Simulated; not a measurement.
The cost of calculations on CH4ClF3MoO2

CH4ClF3MoO2 has 12 atoms, and is taken here with a charge of +1 and with spin multiplicity 2. A run at the CCSD(T)/def2-TZVPP level (340 basis functions) finished in 7.6 min, on one NVIDIA H100 GPU and 2 threads of an AMD EPYC 7R13 (Zen 3). Every run below took under ten minutes.

Neighbour distances include: Mo–Cl 2.32 Å, Mo–F 1.85 Å, Mo–O 1.79 to 1.87 Å, C–O 1.39 Å. Single points, run with an electronic-structure code. Settings: unrestricted; core potential. Hardware for each run: one NVIDIA H100 GPU and 2 threads of an AMD EPYC 7R13 (Zen 3).

Method     Basis                       Energy (hartree)  Correlation energy (hartree)  Wall time  Notes
PBE-D4     def2-TZVPP (340 functions)  −1018.34657       –                             37 s
r²SCAN-D4  def2-TZVPP (340 functions)  −1018.76666       –                             26 s
B3LYP-D4   def2-TZVPP (340 functions)  −1018.99072       –                             21 s
PBE0-D4    def2-TZVPP (340 functions)  −1018.27599       –                             26 s
ωB97M-V    def2-TZVPP (340 functions)  −1018.65504       –                             33 s
B2PLYP     def2-TZVPP (340 functions)  −1018.43252       –                             17 s       11 frozen orbitals
MP2        def2-QZVPP (613 functions)  −1017.55988       −2.30051                      53 s       11 frozen orbitals
CCSD(T)    def2-TZVPP (340 functions)  −1017.47074       −2.25437                      7.6 min    11 frozen orbitals

No ratio to PBE-D4/def2-TZVPP is drawn for the higher levels, because of different settings or searches for a lower state. ⟨S²⟩ of the unrestricted determinant reaches 1.44, against 0.75 for a pure spin state. The T1 diagnostic reaches 0.055, so coupled cluster is less dependable here than usual.

The CCSD(T)/def2-TZVPP run was launched with:
    dft run in.yaml --threads 2 --pin off --events-out ev --progress --plain --max-ram 32768MiB --backend cuda --devices 0, --max-vram 18GiB

Times are wall-clock times, each measured once on a host shared with other jobs, which makes it rough. Other jobs may have used the GPU too. The times of the program are those of a development build of December 2026. Unless noted, its times include a search for a lower state from other starts. The results hold for the settings shown, and need not be converged.
